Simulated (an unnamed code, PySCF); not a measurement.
# Timings for Ge2H6O: PBE0 and more

Ge2H6O has 9 atoms, and is taken here as neutral and with spin multiplicity 1. A geometry optimisation at the PBE0/def2-SVP level (108 basis functions) took 27 s in the unnamed code, on 4 threads of an Arm Neoverse V1.

Neighbour distances at the start: Ge–Ge 2.40 Å, Ge–O 1.77 Å, Ge–H 1.55 Å, O–H 1.01 Å. Geometry optimisation, run with the unnamed code. Settings: def2-SVP (108 functions). PBE0 took 27 s on 4 threads of an Arm Neoverse V1. Result: energy −4231.65708 hartree, dipole 1.37 D.

Neighbour distances at the start: Ge–Ge 2.40 Å, Ge–O 1.77 Å, Ge–H 1.55 Å, O–H 1.01 Å. Geometry optimisation, run with the unnamed code. Settings: def2-SVP (108 functions). r²SCAN-D4 took 24 s on 4 threads of an Arm Neoverse V2. Result: energy −4232.21692 hartree, dipole 1.35 D.

Another geometry was used too. Neighbour distances: Ge–Ge 2.43 Å, Ge–O 1.79 Å, Ge–H 1.54 to 1.55 Å, O–H 0.96 Å. Single point, run with PySCF 2.14.0. Settings: 6-31G* (90 functions), BLYP. Result: energy −4232.34028 hartree, HOMO–LUMO gap 5.32 eV, dipole 1.61 D.

The PBE0/def2-SVP run was launched with `dft run input.yaml --threads 4 --pin off --max-ram 5120MiB --backend cpu --events-out ev --progress --plain --runs-dir out`.

Times are wall-clock times, each measured once on a host shared with other jobs, which makes it rough. The times of the unnamed code are those of a development build of December 2026. Unless noted, its times include a search for a lower state from other starts. The results hold for the settings shown, and need not be converged.
